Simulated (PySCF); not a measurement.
# Timings for C3H13FGeN2O2Si2: mPW1PW91 and PBE0

C3H13FGeN2O2Si2 (SMILES C=C[SiH](O)N[Si](C)(F)[NH][GeH2][OH]) has 24 atoms, and is taken here as neutral and with spin multiplicity 1. A run at the PBE0/def2-SVP level (245 basis functions) finished in 29 s in PySCF, on 1 thread of an AMD EPYC 7B13 (Zen 3). Every run below took under a minute.

Neighbour distances include: Ge–O 1.76 Å, Ge–N 1.81 Å, Si–F 1.62 Å, Si–O 1.62 Å. NMR calculation, computed with PySCF 2.14.0 (with in-house routines). Settings: 6-31G* (206 functions); density fitting. mPW1PW91 took 51 s on 1 thread of an AMD EPYC 7B13 (Zen 3). Result: mean C shielding 110.3 ppm, mean H shielding 29.28 ppm, HOMO–LUMO gap 7.50 eV.

The geometry is the same as above. Single point, run with PySCF 2.14.0 (with in-house routines). Settings: def2-SVP (245 functions); density fitting. PBE0 took 29 s on 1 thread of an AMD EPYC 7B13 (Zen 3). Result: energy −3136.31702 hartree, HOMO–LUMO gap 7.37 eV, dipole 3.01 D.

Each time is the wall time of a single run on a host shared with other jobs, which makes it rough. The results hold for the settings shown, and need not be converged.
